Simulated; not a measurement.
# The cost of calculations on C3H3F2NO

C3H3F2NO (SMILES NC(=O)C(F)=CF) has 10 atoms, and is taken here as neutral and with spin multiplicity 1. A run at the CCSD(T)/def2-SVP level (113 basis functions) needed 19 s, on 2 threads of an Intel Xeon at 2.7 GHz. Every run below took under a minute.

Neighbour distances include: C–F 1.32 to 1.35 Å, C–O 1.22 Å, C–N 1.36 Å, C–C 1.34 to 1.49 Å. Single points, computed with an electronic-structure code. Hardware for each run: 2 threads of an Intel Xeon at 2.7 GHz.

| Method | Basis | Energy (hartree) | Correlation energy (hartree) | HOMO–LUMO gap (eV) | Dipole (D) | Wall time | Notes |
| --- | --- | --- | --- | --- | --- | --- | --- |
| PBE0 | def2-SVPD (173 functions) | −445.00197 | – | 6.52 | 2.34 | 5.4 s | also forces |
| MP2 | def2-TZVPP (259 functions) | −445.09868 | −1.39252 | – | – | 9.0 s | 7 frozen orbitals |
| CCSD(T) | def2-SVP (113 functions) | −444.32490 | −1.15665 | – | – | 19 s | 7 frozen orbitals |

No ratio to PBE0/def2-SVPD is drawn for MP2/def2-TZVPP or CCSD(T)/def2-SVP, since the runs differ in settings.

Another geometry was used too. Neighbour distances include: C–F 1.33 to 1.35 Å, C–O 1.21 Å, C–N 1.35 Å, C–C 1.33 to 1.49 Å. Single point, run with an electronic-structure code. Settings: def2-SVP (113 functions); no search from other starts. r²SCAN-D4 took 1.8 s on 2 threads of an Intel Xeon at 2.7 GHz. Result: energy −445.21387 hartree.

The CCSD(T)/def2-SVP run was launched with `dft run input.yaml --threads 2 --pin off --max-ram 4350MiB --events-out events.jsonl --progress --plain --runs-dir runs`.

Times are wall-clock times, each measured once on a host shared with other jobs, which makes it rough. The program was a development build of December 2026, and later builds may differ in speed. Unless noted, its times include a search for a lower state from other starts. The results hold for the settings shown, and need not be converged.
